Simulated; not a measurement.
# C5H3FN2S at 2 levels of theory: results, times and hardware

C5H3FN2S (SMILES C#CCc1nsnc1F) has 12 atoms, and is taken here as neutral and with spin multiplicity 1. A run at the r²SCAN-D4/def2-SVP level (145 basis functions) finished in 2.3 s, on 4 threads of an Arm Neoverse V1. Every run below took under ten seconds.

Neighbour distances include: N–S 1.62 Å, C–F 1.32 Å, C–N 1.31 Å, C–C 1.20 to 1.49 Å. Single points, run with an electronic-structure code. Each one ran with 4 threads of an Arm Neoverse V1.

| Method | Basis | Energy (hartree) | Wall time | Notes |
| --- | --- | --- | --- | --- |
| r²SCAN-D4 | def2-SVP (145 functions) | −799.11131 | 2.3 s | no search from other starts |
| HF | STO-3G (52 functions) | −787.34339 | 0.43 s |  |

No ratio is drawn from the two times, since the runs differ in settings.

The r²SCAN-D4/def2-SVP run was launched with `dft run input.yaml --threads 4 --pin off --max-ram 7830MiB --events-out events.jsonl --progress --plain --runs-dir runs`.

Each time is the wall time of a single run on a host shared with other jobs, which makes it rough. The program was a development build of December 2026, and later builds may differ in speed. Unless noted, its times include a search for a lower state from other starts. The results hold for the settings shown, and need not be converged.
